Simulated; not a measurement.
# Sn3SiO8 at 2 levels of theory: results, times and hardware

The system is a crystal of composition Sn3SiO8. A relaxation of cell and atoms at the r²SCAN level (12 atoms, 6×6×6 k mesh) needed 1.7 min, on 2 threads of an Intel Xeon Platinum 8488C (Sapphire Rapids). Every run below took under five minutes.

Starting cell: 12 atoms, space group Immm, edges of 5.542 Å, angles of 107.8°, 107.8° and 112.8°, 10.89 Å³ per atom. Relaxation of cell and atoms, run with an electronic-structure code. Settings: plane waves to 500 eV with PAW; a 6×6×6 k mesh; no spin polarisation. r²SCAN took 1.7 min on 2 threads of an Intel Xeon Platinum 8488C (Sapphire Rapids). Result: relaxed volume 10.97 Å³/atom, gap 2.29 eV.

Starting cell: 12 atoms, space group Immm, edges of 5.614 Å, angles of 107.8°, 107.8° and 112.9°, 11.32 Å³ per atom. Relaxation of cell and atoms, computed with an electronic-structure code. Further output: fields on a grid. Settings: plane waves to 420 eV with PAW; a 6×6×6 k mesh; no spin polarisation. PBE took 99 s on 2 threads of an Intel Xeon at 2.7 GHz. Result: relaxed volume 11.40 Å³/atom, gap 1.19 eV.

The r²SCAN run was launched with `dft run input.yaml --threads 2 --pin off --max-ram 5120MiB --backend cpu --events-out ev --progress --plain --runs-dir out`.

Times are wall-clock times, each measured once on a host shared with other jobs, which makes it rough. The program was a development build of December 2026, and later builds may differ in speed. Gaps are read on the k mesh, which can miss the band edges. Results belong to these settings; their convergence is not shown here.
